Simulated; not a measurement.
# How long does B97 take for CH6BClSi?

CH6BClSi has 10 atoms, and is taken here with a charge of +1 and with spin multiplicity 2. A run at the B97/def2-mTZVP level (100 basis functions) needed 28 s, on 2 threads of an Arm Neoverse V1.

Neighbour distances include: Si–Cl 2.06 Å, Si–C 1.88 Å, B–C 1.54 Å, Si–H 1.48 Å. Single points, run with an electronic-structure code. Settings: unrestricted. Hardware for each run: 2 threads of an Arm Neoverse V1.
- B97 (def2-mTZVP, 100 functions): 28 s; energy −815.80415 hartree
- HSE06-D4 (STO-3G, 34 functions): 7.5 s; energy −806.45324 hartree

No ratio is drawn from the two times, since the runs differ in settings.

The B97/def2-mTZVP run was launched with `dft run in.yaml --threads 2 --pin off --events-out ev --progress --plain --max-ram 4352MiB`.

Each time is the wall time of a single run on a host shared with other jobs, which makes it rough. The times of the program are those of a development build of December 2026. Unless noted, its times include a search for a lower state from other starts. Results belong to these settings; their convergence is not shown here.
